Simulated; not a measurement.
# What r²SCAN and CCSD(T) cost for C3H7ClGeSi

C3H7ClGeSi (SMILES C#CC[SiH2][GeH2][Cl]) has 13 atoms, and is taken here as neutral and with spin multiplicity 1. A run at the CCSD(T)/def2-SVP level (145 basis functions) took 26 s, on 4 threads of an Arm Neoverse V1.

Neighbour distances include: Ge–Cl 2.20 Å, Ge–Si 2.39 Å, Si–C 1.92 Å, C–C 1.22 to 1.45 Å. Single points, computed with an electronic-structure code. Hardware for each run: 4 threads of an Arm Neoverse V1.

| Method | Basis | Energy (hartree) | Correlation energy (hartree) | Wall time | Notes |
| --- | --- | --- | --- | --- | --- |
| MP2 | def2-TZVPP (323 functions) | −2942.57217 | −1.04240 | 9.0 s | 22 frozen orbitals |
| CCSD(T) | def2-SVP (145 functions) | −2941.81483 | −0.93998 | 26 s | 22 frozen orbitals |

No cost ratio is given, since the runs differ in settings.

Another geometry was used too. Neighbour distances include: Ge–Cl 2.11 Å, Ge–Si 2.36 Å, Si–C 1.92 Å, C–C 1.20 to 1.44 Å. Single point, computed with an electronic-structure code. Settings: def2-SVP (145 functions); no search from other starts. r²SCAN-D4 took 2.3 s on 4 threads of an Arm Neoverse V1. Result: energy −2944.47917 hartree.

The CCSD(T)/def2-SVP run was launched with `dft run input.yaml --threads 4 --pin off --max-ram 7830MiB --events-out events.jsonl --progress --plain --runs-dir runs`.

Times are wall-clock times, each measured once on a shared host, where other jobs can slow it. The program was a development build of December 2026, and later builds may differ in speed. Unless noted, its times include a search for a lower state from other starts. Results belong to these settings; their convergence is not shown here.
